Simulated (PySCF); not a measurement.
# How long does PBE0 take for C4H7S?

C4H7S (SMILES CCC=C[S-]) has 12 atoms, and is taken here with a charge of −1 and with spin multiplicity 1. A TDDFT calculation at the PBE0/def2-SVPD level (163 basis functions) needed 12 s in PySCF, on 1 thread of an Arm Neoverse V2.

Neighbour distances: C–S 1.70 Å, C–C 1.34 to 1.53 Å, C–H 1.08 to 1.10 Å. TDDFT calculations with polarisability, computed with PySCF 2.14.0 (with in-house routines). Settings: density fitting. Hardware for each run: 1 thread of an Arm Neoverse V2.

| Method | Basis | Lowest singlet excitation (eV) | HOMO–LUMO gap (eV) | Wall time | Notes |
| --- | --- | --- | --- | --- | --- |
| B97-2 | ANO-RCC-VDZP (109 functions) | 2.61 | 3.17 | 7.5 s | 6 singlets and 5 triplets; Tamm–Dancoff |
| PBE0 | def2-SVPD (163 functions) | 3.24 | 3.99 | 12 s | 6 singlets and 2 triplets |

No ratio is drawn from the two times, since the runs differ in settings.

Times are wall-clock times, each measured once on a host shared with other jobs, which makes it rough. The results hold for the settings shown, and need not be converged.
